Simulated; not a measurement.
Timings for C2H5Br: PBE, CCSD(T) and more

C2H5Br has 8 atoms, and is taken here as neutral and with spin multiplicity 1. A run at the CCSD(T)/def2-TZVPP level (180 basis functions) took 26 s, on 4 threads of an Intel Xeon Platinum 8259CL (Cascade Lake). Every run below took under a minute.

Neighbour distances: C–C 1.33 Å, Br–H 1.43 Å, C–H 1.08 Å. No bond of normal length joins HBr and C2H4, which come within 2.41 Å. The geometry need not be a minimum. Single points, computed with an electronic-structure code. Each run used 4 threads of an Intel Xeon Platinum 8259CL (Cascade Lake).

Method     Basis                       Energy (hartree)  Correlation energy (hartree)  HOMO–LUMO gap (eV)  Wall time  Notes
LDA        def2-TZVPP (180 functions)  −2649.04441       –                             –                   1.0 s
PBE-D4     def2-TZVPP (180 functions)  −2652.87855       –                             –                   1.4 s
B97M-V     def2-TZVPP (180 functions)  −2652.91653       –                             –                   4.4 s
r²SCAN-D4  def2-TZVPP (180 functions)  −2653.30970       –                             –                   2.8 s
HF         STO-3G (33 functions)       −2622.30161       –                             –                   0.15 s
B3LYP-D4   def2-TZVPP (180 functions)  −2653.42350       –                             –                   1.6 s
PBE0-D4    def2-TZVPP (180 functions)  −2652.97979       –                             7.86                1.9 s
ωB97M-V    def2-TZVPP (180 functions)  −2653.18114       –                             –                   4.5 s
B2PLYP     def2-TZVPP (180 functions)  −2652.91797       –                             –                   3.6 s      11 frozen orbitals
MP2        def2-QZVPP (353 functions)  −2652.08836       −0.96738                      –                   13 s       11 frozen orbitals
RPA@PBE    def2-TZVPP (180 functions)  −2652.05144       −1.01614                      –                   2.6 s      11 frozen orbitals
CCSD(T)    def2-TZVPP (180 functions)  −2651.75247       −0.68489                      –                   26 s       11 frozen orbitals

At the same numerical settings on the same kind of machine, B2PLYP/def2-TZVPP took about 2.7 times as long as PBE-D4/def2-TZVPP, RPA@PBE/def2-TZVPP about 1.9 times and CCSD(T)/def2-TZVPP about 19 times. No ratio to PBE-D4/def2-TZVPP is drawn for MP2/def2-QZVPP, since the runs differ in settings.

The CCSD(T)/def2-TZVPP run was launched with:
    dft run in.yaml --threads 4 --pin off --events-out ev --progress --plain --max-ram 9574MiB

Times are wall-clock times, each measured once on a shared host, where other jobs can slow it. The program was a development build of December 2026, and later builds may differ in speed. Unless noted, its times include a search for a lower state from other starts. Results belong to these settings; their convergence is not shown here.
